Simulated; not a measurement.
# What LDA and CCSD(T) cost for CH3BSe

CH3BSe (SMILES B1C[Se]1) has 6 atoms, and is taken here as neutral and with spin multiplicity 1. A run at the CCSD(T)/def2-TZVPP level (152 basis functions) needed 22 s, on 2 threads of an AMD EPYC 7B13 (Zen 3).

Neighbour distances include: C–Se 2.02 Å, B–Se 1.88 Å, B–C 1.53 Å, C–H 1.09 Å. Single points, run with an electronic-structure code. Each one ran with 2 threads of an AMD EPYC 7B13 (Zen 3).

| Method | Basis | Energy (hartree) | Correlation energy (hartree) | HOMO–LUMO gap (eV) | Dipole (D) | Wall time | Notes |
| --- | --- | --- | --- | --- | --- | --- | --- |
| LDA | def2-TZVPP (152 functions) | −2462.23765 | – | 3.76 | – | 0.75 s |  |
| BLYP-D4 | def2-TZVPP (152 functions) | −2466.33188 | – | 3.83 | – | 1.3 s |  |
| B97M-V | def2-TZVPP (152 functions) | −2465.89582 | – | 4.38 | – | 4.9 s |  |
| r²SCAN-D4 | def2-TZVPP (152 functions) | −2466.26839 | – | 4.34 | 1.12 | 2.7 s | also forces |
| HSE06-D4 | def2-TZVPP (152 functions) | −2465.95280 | – | 5.02 | – | 1.8 s |  |
| LC-ωPBE | def2-TZVPP (152 functions) | −2465.93603 | – | 10.56 | – | 1.6 s |  |
| PBE0-D4 | def2-TZVPP (152 functions) | −2465.95423 | – | 5.80 | – | 1.7 s |  |
| PBE-QIDH | def2-TZVPP (152 functions) | −2465.62212 | – | – | – | 3.0 s | 11 frozen orbitals |
| MP2 | def2-QZVPP (293 functions) | −2465.05332 | −0.85847 | – | – | 10 s | 11 frozen orbitals |
| RPA@PBE | def2-TZVPP (152 functions) | −2464.97211 | −0.86343 | – | – | 2.4 s | 11 frozen orbitals |
| CCSD(T) | def2-TZVPP (152 functions) | −2464.72748 | −0.58257 | – | – | 22 s | 11 frozen orbitals |

On like hardware and at like settings, PBE-QIDH/def2-TZVPP took about 2.3 times as long as BLYP-D4/def2-TZVPP, RPA@PBE/def2-TZVPP about 1.9 times and CCSD(T)/def2-TZVPP about 17 times. No ratio to BLYP-D4/def2-TZVPP is drawn for r²SCAN-D4/def2-TZVPP or MP2/def2-QZVPP, since the runs differ in settings.

The CCSD(T)/def2-TZVPP run was launched with `dft run in.yaml --threads 2 --pin off --events-out ev --progress --plain --max-ram 4352MiB`.

Each time is the wall time of a single run on a host shared with other jobs, which makes it rough. The program was a development build of December 2026, and later builds may differ in speed. Unless noted, its times include a search for a lower state from other starts. The results hold for the settings shown, and need not be converged.
